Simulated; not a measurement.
# CrSi47C48 at 2 levels of theory: results, times and hardware

The system is a supercell of composition CrSi47C48 with a charge of +1 per cell. A run at the HSE06 level (96 atoms, 1×1×1 shifted k mesh) needed 2.7 min, on one NVIDIA H100 GPU and 2 threads of an AMD EPYC 7R13 (Zen 3). Every run below took under five minutes.

Cell: 96 atoms, edges of 9.234, 10.663 and 10.076 Å, angles of 90°, 10.33 Å³ per atom. Single point with forces, populations and analysis of states, computed with an electronic-structure code. Settings: plane waves to 420 eV with PAW; a 1×1×1 shifted k mesh; spin-polarised; symmetry off. HSE06 took 2.7 min on one NVIDIA H100 GPU and 2 threads of an AMD EPYC 7R13 (Zen 3). Result: largest force 0.139 eV/Å.

At one k point in this cell, the results of HSE06 may be off.

Starting cell: 96 atoms, edges of 9.234, 10.663 and 10.076 Å, angles of 90°, 10.33 Å³ per atom. Its atoms' positions may differ from those above. Relaxation of the atoms, run with an electronic-structure code. Further output: populations and fields on a grid. Settings: plane waves to 420 eV with PAW; a 1×1×1 shifted k mesh; spin-polarised; symmetry off. PBEsol took 44 s on one NVIDIA H100 GPU and 2 threads of an AMD EPYC 7R13 (Zen 3). Result: gap 0.05 eV, net moment 1.00 μB.

The HSE06 run was launched with `dft run in.yaml --threads 2 --pin off --max-ram 20900MiB --runs-dir r --events-out ev --progress --plain --backend cuda --devices 0, --max-vram 18GiB`.

Each time is the wall time of a single run on a shared host, where other jobs can slow it. Other jobs may have used the GPU too. The times of the program are those of a development build of December 2026. With spin, its times can include a search for a lower state. Gaps lie between the cell's highest filled and lowest empty level on the k mesh. The results hold for the settings shown, and need not be converged.
